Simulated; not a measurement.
# CH2Si2Sn: results and run times by method

CH2Si2Sn (SMILES [Si]1[CH]2[SnH]=[Si]12) has 6 atoms, and is taken here as neutral and with spin multiplicity 1. A run at the r²SCAN-D4/def2-SVP level (86 basis functions) took 2.8 s, on 1 thread of an Arm Neoverse V2. Every run below took under ten seconds.

Neighbour distances include: Sn–Si 2.59 Å, Sn–C 2.31 Å, Si–Si 2.34 Å, Si–C 1.84 to 1.98 Å. Single points, run with an electronic-structure code. Each one ran with 1 thread of an Arm Neoverse V2.

| Method | Basis | Energy (hartree) | Wall time | Notes |
| --- | --- | --- | --- | --- |
| r²SCAN-D4 | def2-SVP (86 functions) | −832.27325 | 2.8 s | no search from other starts; core potential |
| HF | STO-3G (52 functions) | −6572.86829 | 0.86 s |  |

No cost ratio is given, since the runs differ in settings.

The r²SCAN-D4/def2-SVP run was launched with `dft run input.yaml --threads 1 --pin off --max-ram 2610MiB --events-out events.jsonl --progress --plain --runs-dir runs`.

Each time is the wall time of a single run on a shared host, where other jobs can slow it. The program was a development build of December 2026, and later builds may differ in speed. Unless noted, its times include a search for a lower state from other starts. The results hold for the settings shown, and need not be converged.
